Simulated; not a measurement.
# The cost of calculations on BSiPF3

BSiPF3 (SMILES FB(F)P(F)[Si]) has 6 atoms, and is taken here as neutral and with spin multiplicity 2. A run at the r²SCAN-D4/def2-SVP level (92 basis functions) needed 4.5 s, on 2 threads of an Arm Neoverse V2. Every run below took under ten seconds.

Neighbour distances: Si–P 2.27 Å, P–F 1.68 Å, B–P 1.87 Å, B–F 1.32 to 1.33 Å. Single points, computed with an electronic-structure code. Settings: unrestricted. Each one ran with 2 threads of an Arm Neoverse V2.

| Method | Basis | Energy (hartree) | Wall time | Notes |
| --- | --- | --- | --- | --- |
| r²SCAN-D4 | def2-SVP (92 functions) | −954.64667 | 4.5 s | no search from other starts |
| HF | STO-3G (38 functions) | −941.04481 | 0.72 s |  |

No cost ratio is given, since the runs differ in settings.

The r²SCAN-D4/def2-SVP run was launched with `dft run input.yaml --threads 2 --pin off --max-ram 4350MiB --events-out events.jsonl --progress --plain --runs-dir runs`.

Each time is the wall time of a single run on a shared host, where other jobs can slow it. The times of the program are those of a development build of December 2026. Unless noted, its times include a search for a lower state from other starts. Results belong to these settings; their convergence is not shown here.
